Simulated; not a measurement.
CH3BClMg: results and run times by method

CH3BClMg has 7 atoms, and is taken here with a charge of −1 and with spin multiplicity 1. A run at the r²SCAN-D4/def2-SVPD level (112 basis functions) finished in 1.9 s, on 2 threads of an Arm Neoverse V1.

Neighbour distances include: Mg–Cl 2.78 Å, C–Cl 1.82 Å, Mg–B 2.05 Å, B–C 1.43 Å. Single points, computed with an electronic-structure code. Hardware for each run: 2 threads of an Arm Neoverse V1.

Method     Basis                      Energy (hartree)  Wall time  Notes
r²SCAN-D4  def2-SVPD (112 functions)  −724.65376        1.9 s      no search from other starts
HF         STO-3G (31 functions)      −714.94434        0.12 s

No cost ratio is given, since the runs differ in settings.

The r²SCAN-D4/def2-SVPD run was launched with:
    dft run input.yaml --threads 2 --pin off --max-ram 4350MiB --events-out events.jsonl --progress --plain --runs-dir runs

Each time is the wall time of a single run on a host shared with other jobs, which makes it rough. The times of the program are those of a development build of December 2026. Unless noted, its times include a search for a lower state from other starts. Results belong to these settings; their convergence is not shown here.
